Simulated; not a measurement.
# C3H9NOSi: results and run times by method

C3H9NOSi (SMILES NC1([SiH3])CCO1) has 15 atoms, and is taken here as neutral and with spin multiplicity 1. A run at the CCSD(T)/def2-SVP level (133 basis functions) needed 62 s, on 2 threads of an AMD EPYC (Zen 3).

Neighbour distances include: Si–C 1.92 Å, C–O 1.44 to 1.45 Å, C–N 1.45 Å, C–C 1.54 to 1.55 Å. Single points, run with an electronic-structure code. Each run used 2 threads of an AMD EPYC (Zen 3).

| Method | Basis | Energy (hartree) | Correlation energy (hartree) | Wall time | Notes |
| --- | --- | --- | --- | --- | --- |
| MP2 | def2-TZVPP (323 functions) | −538.21920 | −1.08106 | 29 s | 10 frozen orbitals |
| CCSD(T) | def2-SVP (133 functions) | −537.71363 | −0.96377 | 62 s | 10 frozen orbitals |

No cost ratio is given, since the runs differ in settings.

Another geometry was used too. Neighbour distances include: Si–C 1.92 Å, C–O 1.43 to 1.44 Å, C–N 1.45 Å, C–C 1.53 to 1.54 Å. Single point, run with an electronic-structure code. Settings: def2-SVP (133 functions); no search from other starts. r²SCAN-D4 took 6.9 s on 2 threads of an AMD EPYC (Zen 3). Result: energy −538.69911 hartree, HOMO–LUMO gap 5.54 eV.

The CCSD(T)/def2-SVP run was launched with `dft run input.yaml --threads 2 --pin off --max-ram 5220MiB --events-out events.jsonl --progress --plain --runs-dir runs`.

Times are wall-clock times, each measured once on a shared host, where other jobs can slow it. The program was a development build of December 2026, and later builds may differ in speed. Unless noted, its times include a search for a lower state from other starts. Results belong to these settings; their convergence is not shown here.
